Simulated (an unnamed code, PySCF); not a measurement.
How long does CCSD(T) take for C3H6Cl2?

C3H6Cl2 (SMILES ClCCCCl) has 11 atoms, and is taken here as neutral and with spin multiplicity 3, which need not be its ground state. A run at the CCSD(T)/6-31G* level (90 basis functions) needed 7.6 min in PySCF, on 1 thread of an Arm Neoverse V2.

Neighbour distances: C–Cl 1.78 to 1.79 Å, C–C 1.52 Å, C–H 1.09 Å. Single points, run with PySCF 2.14.0. Settings: unrestricted. Each one ran with 1 thread of an Arm Neoverse V2.

Method   Basis                  Energy (hartree)  Correlation energy (hartree)  Dipole (D)  Wall time  Notes
TPSS     6-31G* (90 functions)  −1038.11065       –                             1.87        4.3 min
r²SCAN   6-31G* (90 functions)  −1037.90883       –                             1.82        4.2 min
HF       3-21G (65 functions)   −1030.77651       –                             2.59        1.7 s
B3LYP    6-31G* (90 functions)  −1038.06967       –                             1.55        1.7 min
BHLYP    6-31G* (90 functions)  −1037.95914       –                             1.83        2.5 min
PBE0     6-31G* (90 functions)  −1037.59566       –                             1.58        2.0 min
B2PLYP   6-31G* (90 functions)  −1037.58020       –                             –           3.2 min    13 frozen orbitals
CCSD(T)  6-31G* (90 functions)  −1036.51902       −0.71181                      –           7.6 min    13 frozen orbitals

On like hardware and at like settings, PBE0/6-31G* took about 0.45 times as long as TPSS/6-31G*, B2PLYP/6-31G* about 0.75 times and CCSD(T)/6-31G* about 1.8 times. A ratio under one can come from fewer iterations or a quieter host.

Another geometry was used too. Neighbour distances: C–Cl 1.78 to 1.79 Å, C–C 1.51 Å, C–H 1.09 to 1.10 Å. Single points, run with the unnamed code. Settings: unrestricted.

Method   Basis                      Energy (hartree)  Correlation energy (hartree)  Notes
B3LYP    6-31G* (95 functions)      −1038.07833       –
RPA@PBE  def2-TZVP (203 functions)  −1037.31244       −1.53297                      13 frozen orbitals

The CCSD(T)/6-31G* run was launched with:
    OMP_NUM_THREADS=1 python run.py

Each time is the wall time of a single run on a host shared with other jobs, which makes it rough. The unnamed code was a development build of December 2026. The results hold for the settings shown, and need not be converged.
